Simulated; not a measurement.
# How long does CCSD(T) take for C5H5NSi?

C5H5NSi (SMILES N#C[SiH]1C=CC=C1) has 12 atoms, and is taken here as neutral and with spin multiplicity 1. A run at the CCSD(T)/def2-SVP level (127 basis functions) took 23 s, on 2 threads of an Arm Neoverse V2. Every run below took under a minute.

Neighbour distances include: Si–C 1.86 to 1.87 Å, C–N 1.16 Å, C–C 1.35 to 1.48 Å, Si–H 1.49 Å. Single points, run with an electronic-structure code. Each one ran with 2 threads of an Arm Neoverse V2.
- MP2 (def2-TZVPP, 298 functions; 11 frozen orbitals): 11 s; energy −536.77993 hartree, correlation energy −1.07208 hartree
- CCSD(T) (def2-SVP, 127 functions; 11 frozen orbitals): 23 s; energy −536.29388 hartree, correlation energy −0.96952 hartree

No ratio is drawn from the two times, since the runs differ in settings.

Another geometry was used too. Neighbour distances include: Si–C 1.87 to 1.89 Å, C–N 1.15 Å, C–C 1.34 to 1.46 Å, Si–H 1.46 Å. Single point, run with an electronic-structure code. Settings: def2-SVP (127 functions); no search from other starts. r²SCAN-D4 took 1.6 s on 2 threads of an Intel Xeon 6975P-C (Granite Rapids). Result: energy −537.28597 hartree, HOMO–LUMO gap 3.46 eV.

The CCSD(T)/def2-SVP run was launched with `dft run input.yaml --threads 2 --pin off --max-ram 4350MiB --events-out events.jsonl --progress --plain --runs-dir runs`.

Times are wall-clock times, each measured once on a host shared with other jobs, which makes it rough. The times of the program are those of a development build of December 2026. Unless noted, its times include a search for a lower state from other starts. The results hold for the settings shown, and need not be converged.
